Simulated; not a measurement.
# C4H7Li at 2 levels of theory: results, times and hardware

C4H7Li has 12 atoms, and is taken here as neutral and with spin multiplicity 1. A run at the r²SCAN-D4/def2-SVP level (100 basis functions) finished in 1.9 s, on 2 threads of an Arm Neoverse V2. Every run below took under ten seconds.

Neighbour distances: C–C 1.33 to 1.51 Å, Li–C 1.89 Å, C–H 1.09 to 1.10 Å. Single points, computed with an electronic-structure code. Each one ran with 2 threads of an Arm Neoverse V2.

| Method | Basis | Energy (hartree) | Wall time | Notes |
| --- | --- | --- | --- | --- |
| r²SCAN-D4 | def2-SVP (100 functions) | −163.87589 | 1.9 s | no search from other starts |
| HF | STO-3G (32 functions) | −160.96058 | 0.12 s |  |

No cost ratio is given, since the runs differ in settings.

The r²SCAN-D4/def2-SVP run was launched with `dft run input.yaml --threads 2 --pin off --max-ram 4350MiB --events-out events.jsonl --progress --plain --runs-dir runs`.

Times are wall-clock times, each measured once on a shared host, where other jobs can slow it. The program was a development build of December 2026, and later builds may differ in speed. Unless noted, its times include a search for a lower state from other starts. Results belong to these settings; their convergence is not shown here.
